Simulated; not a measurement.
CH4FOSn: results and run times by method

CH4FOSn has 8 atoms, and is taken here as neutral and with spin multiplicity 2. A run at the MP2/def2-SVP level (88 basis functions) took 1.9 s, on 1 thread of an Intel Xeon Platinum 8488C (Sapphire Rapids). Every run below took under ten seconds.

Neighbour distances include: Sn–F 1.94 Å, Sn–O 1.98 Å, Sn–C 2.11 Å, Sn–H 1.70 Å. Single points, run with an electronic-structure code. Settings: def2-SVP (88 functions); unrestricted; core potential. Each run used 1 thread of an Intel Xeon Platinum 8488C (Sapphire Rapids).

Method  Energy (hartree)  Correlation energy (hartree)  Wall time  Notes
PBE     −429.42794        –                             2.0 s
HF      −427.65213        –                             1.6 s
B3LYP   −429.73649        –                             3.6 s
MP2     −428.25552        −0.60339                      1.9 s      7 frozen orbitals

No ratio to PBE is drawn for B3LYP or MP2, because of searches for a lower state.

The MP2 run was launched with:
    dft run input.yaml --threads 1 --pin off --max-ram 3480MiB --events-out events.jsonl --progress --plain --runs-dir runs

Times are wall-clock times, each measured once on a host shared with other jobs, which makes it rough. The times of the program are those of a development build of December 2026. Unless noted, its times include a search for a lower state from other starts. The results hold for the settings shown, and need not be converged.
